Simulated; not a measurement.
What PBE and PBE0 cost for C25H27N3Si2

C25H27N3Si2 has 57 atoms, and is taken here with a charge of −1 and with spin multiplicity 2. A run at the PBE0-D4/def2-TZVP level (1104 basis functions) took 20 s, on one NVIDIA H100 GPU and 2 threads of an AMD EPYC 7R13 (Zen 3). Every run below took under a minute.

Neighbour distances: Si–C 1.85 to 1.88 Å, C–N 1.32 to 1.35 Å, C–C 1.23 to 1.48 Å, C–H 1.09 to 1.10 Å. Single points, computed with an electronic-structure code. Settings: def2-TZVP (1104 functions); unrestricted; no search from other starts; density fitting. Each run used one NVIDIA H100 GPU and 2 threads of an AMD EPYC 7R13 (Zen 3).

Method   Energy (hartree)  Wall time  Notes
PBE-D4   −1710.95653       13 s       started from an earlier run
PBE0-D4  −1711.09251       20 s

No ratio is drawn from the two times, since the runs differ in settings.

The PBE0-D4 run was launched with:
    dft run in.yaml --threads 2 --pin off --events-out ev --progress --plain --max-ram 32768MiB --backend cuda --devices 0, --max-vram 18GiB

Each time is the wall time of a single run on a host shared with other jobs, which makes it rough. Other jobs may have used the GPU too. The program was a development build of December 2026, and later builds may differ in speed. Results belong to these settings; their convergence is not shown here.
